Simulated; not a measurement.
The cost of calculations on LiSi8O16

The system is a supercell of composition LiSi8O16 with a charge of −1 per cell. A run at the HSE06 level (25 atoms, 1×1×1 shifted k mesh) took 15 s, on 8 threads of an Intel Xeon at 2.7 GHz, building on an earlier run. Every run below took under a minute.

Cell: 25 atoms, edges of 8.726, 8.726 and 7.186 Å, angles of 65.7°, 65.7° and 48.6°, 14.65 Å³ per atom. Single points with forces, computed with an electronic-structure code. Settings: a 1×1×1 shifted k mesh; no spin polarisation. Each run used 8 threads of an Intel Xeon at 2.7 GHz.

Method  Basis                         Gap (eV)  Largest force (eV/Å)  Wall time  Notes
PBE     PAW (an earlier set), 550 eV  1.98      0.044                 3.3 s
r²SCAN  PAW (an earlier set), 500 eV  2.07      0.365                 4.4 s
HSE06   PAW (an earlier set), 420 eV  2.42      0.420                 15 s       started from an earlier run; also populations and analysis of states

No ratio to PBE is drawn for r²SCAN or HSE06, since the runs differ in settings. At one k point in this cell, the results of HSE06 may be off.

The HSE06 run was launched with:
    dft run input.yaml --threads 8 --pin off --max-ram 19783MiB --backend cpu --events-out ev --progress --plain --runs-dir out

Times are wall-clock times, each measured once on a shared host, where other jobs can slow it. The times of the program are those of a development build of December 2026. Gaps lie between the cell's highest filled and lowest empty level on the k mesh. The 1×1×1 mesh is coarse, and a denser one would cost more. Results belong to these settings; their convergence is not shown here.
